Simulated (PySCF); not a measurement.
# How long does PBE0 take for C5H3NO?

C5H3NO (SMILES C#CC#CC(N)=O) has 10 atoms, and is taken here as neutral and with spin multiplicity 1. An NMR calculation at the PBE0/pcSseg-1 level (134 basis functions) took 14 s in PySCF, on 1 thread of an Arm Neoverse V1. Every run below took under a minute.

Neighbour distances include: C–O 1.21 Å, C–N 1.36 Å, C–C 1.20 to 1.44 Å, N–H 1.00 to 1.01 Å. NMR calculations, run with PySCF 2.14.0 (with in-house routines). Settings: density fitting. Each one ran with 1 thread of an Arm Neoverse V1.
- OLYP (6-31G-J, 96 functions; continuum solvent, chloroform): 6.0 s; mean C shielding 106.7 ppm, mean H shielding 28.94 ppm, HOMO–LUMO gap 3.82 eV
- OPBE (IGLO-II, 172 functions): 19 s; mean C shielding 106.2 ppm, mean H shielding 28.48 ppm, HOMO–LUMO gap 3.60 eV
- PBE0 (pcSseg-1, 134 functions; also field gradients and fields on a grid): 14 s; mean C shielding 96.0 ppm, mean H shielding 27.85 ppm, HOMO–LUMO gap 5.83 eV

No ratio to OLYP/6-31G-J is drawn for PBE0/pcSseg-1, since the runs differ in settings.

Each time is the wall time of a single run on a host shared with other jobs, which makes it rough. Results belong to these settings; their convergence is not shown here.
